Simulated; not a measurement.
# Timings for TiZn16O16: PBE, HSE06 and more

The system is a supercell of composition TiZn16O16 with a charge of +2 per cell. A run at the HSE06 level (33 atoms, 1×1×1 shifted k mesh) took 28 s, on 8 threads of an Intel Xeon Platinum 8559C (Emerald Rapids), building on an earlier run. Every run below took under a minute.

Cell: 33 atoms, edges of 6.560, 6.560 and 10.588 Å, angles of 90°, 90° and 120°, 11.96 Å³ per atom. Single points with forces, computed with an electronic-structure code. Settings: a 1×1×1 shifted k mesh; no spin polarisation. Each one ran with 8 threads of an Intel Xeon Platinum 8559C (Emerald Rapids).

| Method | Basis | Gap (eV) | Largest force (eV/Å) | Wall time | Notes |
| --- | --- | --- | --- | --- | --- |
| PBE | PAW (an earlier set), 550 eV | 1.07 | 0.032 | 4.1 s |  |
| r²SCAN | PAW (an earlier set), 500 eV | 1.19 | 0.249 | 5.4 s |  |
| HSE06 | PAW (an earlier set), 420 eV | 2.00 | 0.627 | 28 s | started from an earlier run; also populations and analysis of states |

No ratio to PBE is drawn for r²SCAN or HSE06, since the runs differ in settings. At one k point in this cell, the results of HSE06 may be off.

The HSE06 run was launched with `dft run input.yaml --threads 8 --pin off --max-ram 19783MiB --backend cpu --events-out ev --progress --plain --runs-dir out`.

Times are wall-clock times, each measured once on a host shared with other jobs, which makes it rough. The program was a development build of December 2026, and later builds may differ in speed. Gaps lie between the cell's highest filled and lowest empty level on the k mesh. The 1×1×1 mesh is coarse, and a denser one would cost more. Results belong to these settings; their convergence is not shown here.
